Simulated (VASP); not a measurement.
# What PBEsol and r²SCAN cost for Ba2OsZnO6

The system is a crystal of composition Ba2OsZnO6. A run at the r²SCAN level (10 atoms, 5×5×5 k mesh) took 9.9 min in VASP, with 1 MPI rank on an Intel Xeon.

Cell: 10 atoms, space group Fm-3m, edges of 5.745 Å, angles of 60°, 13.41 Å³ per atom. Single point with forces and stress, computed with VASP 6.6.1. Settings: plane waves to 600 eV with PAW (Ba_sv, O, Os, Zn); a 5×5×5 k mesh; no spin polarisation. PBEsol+U (U = 2.9 eV on Os) took 86 s with 1 MPI rank on an Intel Xeon Platinum 8488C (Sapphire Rapids). Result: no gap, pressure −3.1 GPa, largest force 0.091 eV/Å.

Another cell: 10 atoms, space group Fm-3m, edges of 5.740 Å, angles of 60°, 13.37 Å³ per atom. Single point with forces, stress and populations, computed with VASP 6.6.1. Settings: plane waves to 660 eV with PAW (Ba_sv, O, Os, Zn); a 5×5×5 k mesh; spin-polarised. r²SCAN took 9.9 min with 1 MPI rank on an Intel Xeon. Result: no gap, pressure 0.8 GPa, largest force 0.120 eV/Å, net moment 2.00 μB.

The time of r²SCAN includes a first step with PBE, which took 3.7 min.

Each step of the r²SCAN run was launched with `mpirun -np 1 vasp_std > vasp.out`.

Each time is the wall time of a single run on a host shared with other jobs, which makes it rough. The results hold for the settings shown, and need not be converged.
